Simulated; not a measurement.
C4H8Se: results and run times by method

C4H8Se (SMILES CC=CC[SeH]) has 13 atoms, and is taken here as neutral and with spin multiplicity 1. A run at the CCSD(T)/def2-SVP level (128 basis functions) took 23 s, on 2 threads of an Intel Xeon at 2.7 GHz. Every run below took under a minute.

Neighbour distances: C–Se 2.00 Å, C–C 1.34 to 1.50 Å, Se–H 1.48 Å, C–H 1.10 Å. Single points, run with an electronic-structure code. Each one ran with 2 threads of an Intel Xeon at 2.7 GHz.

Method   Basis                       Energy (hartree)  Correlation energy (hartree)  Wall time  Notes
MP2      def2-TZVPP (284 functions)  −2556.95810       −0.95240                      11 s       13 frozen orbitals
CCSD(T)  def2-SVP (128 functions)    −2556.41168       −0.87440                      23 s       13 frozen orbitals

No ratio is drawn from the two times, since the runs differ in settings.

Another geometry was used too. Neighbour distances: C–Se 2.01 Å, C–C 1.33 to 1.49 Å, Se–H 1.45 Å, C–H 1.08 to 1.09 Å. Single point, computed with an electronic-structure code. Settings: def2-SVP (128 functions); no search from other starts. r²SCAN-D4 took 2.2 s on 2 threads of an Intel Xeon at 2.7 GHz. Result: energy −2558.25135 hartree.

The CCSD(T)/def2-SVP run was launched with:
    dft run input.yaml --threads 2 --pin off --max-ram 4350MiB --events-out events.jsonl --progress --plain --runs-dir runs

Each time is the wall time of a single run on a host shared with other jobs, which makes it rough. The times of the program are those of a development build of December 2026. Unless noted, its times include a search for a lower state from other starts. The results hold for the settings shown, and need not be converged.
